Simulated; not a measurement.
# How long does r²SCAN take for C2HGeO?

C2HGeO (SMILES C#[C][Ge]=[O]) has 5 atoms, and is taken here as neutral and with spin multiplicity 2. A run at the r²SCAN-D4/def2-SVP level (79 basis functions) needed 4.2 s, on 1 thread of an Arm Neoverse V1.

Neighbour distances: Ge–O 1.60 Å, Ge–C 2.02 Å, C–C 1.20 Å, C–H 1.06 Å. Single points, run with an electronic-structure code. Settings: unrestricted. Each run used 1 thread of an Arm Neoverse V1.

| Method | Basis | Energy (hartree) | Wall time | Notes |
| --- | --- | --- | --- | --- |
| r²SCAN-D4 | def2-SVP (79 functions) | −2228.43868 | 4.2 s | no search from other starts |
| HF | STO-3G (34 functions) | −2200.84895 | 1.6 s |  |

No ratio is drawn from the two times, since the runs differ in settings. ⟨S²⟩ of the unrestricted determinant reaches 1.01, against 0.75 for a pure spin state.

The r²SCAN-D4/def2-SVP run was launched with `dft run input.yaml --threads 1 --pin off --max-ram 2610MiB --events-out events.jsonl --progress --plain --runs-dir runs`.

Times are wall-clock times, each measured once on a shared host, where other jobs can slow it. The program was a development build of December 2026, and later builds may differ in speed. Unless noted, its times include a search for a lower state from other starts. Results belong to these settings; their convergence is not shown here.
